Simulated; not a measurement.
# What PBE and B3LYP cost for C2H8O2S

C2H8O2S (SMILES CS(C)=O.O) has 13 atoms, and is taken here as neutral and with spin multiplicity 1. A geometry optimisation at the B3LYP-D4/def2-TZVPP level (278 basis functions) finished in 53 s, on 4 threads of an Intel Xeon 6975P-C (Granite Rapids). Every run below took under five minutes.

Neighbour distances at the start: S–O 1.54 Å, C–S 1.84 Å, O–H 0.97 to 1.00 Å, C–H 1.11 Å. No bond of normal length joins C2H6OS and H2O, which come within 1.76 Å. Geometry optimisations, computed with an electronic-structure code.

| Method | Basis | Energy (hartree) | Dipole (D) | Wall time | Hardware |
| --- | --- | --- | --- | --- | --- |
| PBE-D4 | def2-SVP (114 functions) | −628.88914 | 2.76 | 5.2 s | 4 threads, Arm Neoverse V1 |
| r²SCAN-D4 | def2-TZVPP (278 functions) | −629.61991 | 2.39 | 37 s | 4 threads, Intel Xeon 6975P-C (Granite Rapids) |
| HF | 6-31G* (95 functions) | −627.56449 | 2.80 | 26 s | 4 threads, Arm Neoverse V1 |
| B3LYP-D4 | def2-TZVPP (278 functions) | −629.80669 | 2.49 | 53 s | 4 threads, Intel Xeon 6975P-C (Granite Rapids) |
| PBE0-D4 | def2-TZVPP (278 functions) | −629.37538 | 2.48 | 82 s | 4 threads, Arm Neoverse V2 |

No ratio to PBE-D4/def2-SVP is drawn for r²SCAN-D4/def2-TZVPP, B3LYP-D4/def2-TZVPP or PBE0-D4/def2-TZVPP, since the runs differ in hardware and settings.

The B3LYP-D4/def2-TZVPP run was launched with `dft run input.yaml --threads 4 --pin off --max-ram 10240MiB --backend cpu --events-out ev --progress --plain --runs-dir out`.

Each time is the wall time of a single run on a host shared with other jobs, which makes it rough. The times of the program are those of a development build of December 2026. Unless noted, its times include a search for a lower state from other starts. The results hold for the settings shown, and need not be converged.
